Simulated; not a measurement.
# CsMgBiO3: results and run times by method

The system is a crystal of composition CsMgBiO3. A relaxation of cell and atoms at the r²SCAN level (6 atoms, 6×6×6 k mesh) needed 1.9 min, on 2 threads of an Arm Neoverse V2. Every run below took under five minutes.

Starting cell: 6 atoms, space group R3m, edges of 5.323 Å, angles of 74.7°, 22.88 Å³ per atom. Relaxations of cell and atoms, run with an electronic-structure code. Settings: a 6×6×6 k mesh; no spin polarisation.

| Method | Basis | Relaxed volume (Å³/atom) | Gap (eV) | Wall time | Hardware |
| --- | --- | --- | --- | --- | --- |
| LDA | PAW, 420 eV | 21.50 | 2.64 | 26 s | 1 thread, AMD EPYC 9R45 (Zen 5) |
| r²SCAN | PAW, 500 eV | 23.41 | 3.38 | 1.9 min | 2 threads, Arm Neoverse V2 |

No ratio is drawn from the two times, since the runs differ in hardware and settings.

The r²SCAN run was launched with `dft run input.yaml --threads 2 --pin off --max-ram 5632MiB --backend cpu --events-out ev --progress --plain --runs-dir out`.

Times are wall-clock times, each measured once on a shared host, where other jobs can slow it. The times of the program are those of a development build of December 2026. Gaps are read on the k mesh, which can miss the band edges. The results hold for the settings shown, and need not be converged.
